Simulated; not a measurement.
# Si2NO at 4 levels of theory: results, times and hardware

Si2NO (SMILES n1[si]2o[si-]1-2) has 4 atoms, and is taken here with a charge of −1 and with spin multiplicity 1. A run at the CCSD(T)/def2-SVPD level (91 basis functions) needed 7.2 s, on 1 thread of an Intel Xeon at 2.5 GHz (Skylake/Cascade Lake). Every run below took under a minute.

Neighbour distances: Si–Si 2.42 Å, Si–O 1.77 Å, Si–N 1.73 Å. Single points, run with an electronic-structure code. Each one ran with 1 thread of an Intel Xeon at 2.5 GHz (Skylake/Cascade Lake).

| Method | Basis | Energy (hartree) | Correlation energy (hartree) | HOMO–LUMO gap (eV) | Wall time | Notes |
| --- | --- | --- | --- | --- | --- | --- |
| PBE0 | def2-TZVPD (163 functions) | −708.73975 | – | 3.61 | 9.6 s | also forces |
| MP2 | def2-TZVPPD (173 functions) | −707.96863 | −0.65473 | – | 11 s | 12 frozen orbitals |
| CCSD(T) | def2-SVPD (91 functions) | −707.53752 | −0.58697 | – | 7.2 s | 12 frozen orbitals |

No ratio to PBE0/def2-TZVPD is drawn for MP2/def2-TZVPPD or CCSD(T)/def2-SVPD, since the runs differ in settings.

Another geometry was used too. Neighbour distances: Si–Si 2.47 Å, Si–O 1.76 Å, Si–N 1.73 Å. Single point, run with an electronic-structure code. Settings: def2-SVPD (91 functions); no search from other starts. r²SCAN-D4 took 3.6 s on 1 thread of an Intel Xeon at 2.5 GHz (Skylake/Cascade Lake). Result: energy −708.64946 hartree, HOMO–LUMO gap 2.13 eV.

The CCSD(T)/def2-SVPD run was launched with `dft run input.yaml --threads 1 --pin off --max-ram 2610MiB --events-out events.jsonl --progress --plain --runs-dir runs`.

Times are wall-clock times, each measured once on a shared host, where other jobs can slow it. The times of the program are those of a development build of December 2026. Unless noted, its times include a search for a lower state from other starts. Results belong to these settings; their convergence is not shown here.
